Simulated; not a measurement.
# What PBE and HSE06 cost for Ca2ZnN2

The system is a crystal of composition Ca2ZnN2. A run at the HSE06 level (5 atoms, 6×6×6 k mesh) needed 2.1 min, on one NVIDIA H100 GPU and 2 threads of an AMD EPYC 7R13 (Zen 3). Every run below took under five minutes.

Cell: 5 atoms, space group I4/mmm, edges of 6.743 Å, angles of 149.3°, 149.3° and 44°, 15.95 Å³ per atom. Single points with forces, stress and bands on a path, computed with an electronic-structure code. Settings: no spin polarisation.
- PBE (plane waves to 420 eV with PAW; 10×10×10 mesh; also fields on a grid): 9.3 s on 2 threads of an AMD EPYC 7R13 (Zen 3); gap 0.76 eV, pressure 2.0 GPa, largest force 0.270 eV/Å
- r²SCAN (plane waves to 500 eV with PAW; 10×10×10 mesh; also fields on a grid): 20 s on 2 threads of an AMD EPYC 7R13 (Zen 3); gap 1.01 eV, pressure 0.0 GPa, largest force 0.001 eV/Å
- HSE06 (plane waves to 420 eV with PAW; 6×6×6 mesh): 2.1 min on one NVIDIA H100 GPU and 2 threads of an AMD EPYC 7R13 (Zen 3); gap 1.65 eV, pressure 0.7 GPa, largest force 0.139 eV/Å
- PBE0 (plane waves to 420 eV with PAW; 6×6×6 mesh): 77 s on one NVIDIA H100 GPU and 2 threads of an AMD EPYC 7R13 (Zen 3); gap 2.35 eV, pressure 0.6 GPa, largest force 0.141 eV/Å

No ratio to PBE is drawn for r²SCAN, HSE06 or PBE0, since the runs differ in hardware or settings.

Starting cell: 5 atoms, space group I4/mmm, edges of 6.788 Å, angles of 149.3°, 149.3° and 44°, 16.26 Å³ per atom. Relaxations of cell and atoms, run with an electronic-structure code. Settings: a 10×10×10 k mesh; no spin polarisation. Hardware for each run: 2 threads of an AMD EPYC 7R13 (Zen 3).
- LDA (plane waves to 420 eV with PAW): 39 s; relaxed volume 15.06 Å³/atom, gap 0.61 eV
- r²SCAN (plane waves to 500 eV with PAW): 66 s; relaxed volume 15.95 Å³/atom, gap 1.01 eV

No ratio is drawn from the two times, since the runs differ in settings.

The r²SCAN (relaxation) run was launched with `dft run input.yaml --threads 2 --pin off --max-ram 29491MiB --backend cpu --events-out ev --progress --plain --runs-dir out`.

Times are wall-clock times, each measured once on a shared host, where other jobs can slow it. Other jobs may have used the GPU too. The times of the program are those of a development build of December 2026. Gaps are read on the k mesh, which can miss the band edges. The results hold for the settings shown, and need not be converged.
